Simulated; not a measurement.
What PBE and r²SCAN cost for Sn8O15F

The system is a supercell of composition Sn8O15F with a charge of +1 per cell. A run at the r²SCAN level (24 atoms, 4×4×4 k mesh) needed 4.0 min, on 1 thread of an Arm Neoverse V1.

Starting cell: 24 atoms, edges of 7.420 Å, angles of 100.6°, 100.6° and 129.1°, 11.92 Å³ per atom. Relaxation of the atoms, computed with an electronic-structure code. Further output: populations and field gradients. Settings: plane waves to 420 eV with PAW; a 4×4×4 k mesh; no spin polarisation. PBE took 6.8 min on 1 thread of an Arm Neoverse V1. Result: gap 1.09 eV.

Cell: 24 atoms, edges of 7.420 Å, angles of 100.6°, 100.6° and 129.1°, 11.92 Å³ per atom. Its atoms' positions may differ from those above. Single point with forces, stress, populations, fields on a grid and field gradients, run with an electronic-structure code. Settings: plane waves to 500 eV with PAW; a 4×4×4 k mesh; no spin polarisation. r²SCAN took 4.0 min on 1 thread of an Arm Neoverse V1. Result: gap 1.75 eV, largest force 0.083 eV/Å.

The r²SCAN run was launched with:
    dft run input.yaml --threads 1 --pin off --max-ram 3072MiB --backend cpu --events-out ev --progress --plain --runs-dir out

Times are wall-clock times, each measured once on a shared host, where other jobs can slow it. The times of the program are those of a development build of December 2026. Gaps lie between the cell's highest filled and lowest empty level on the k mesh. Results belong to these settings; their convergence is not shown here.
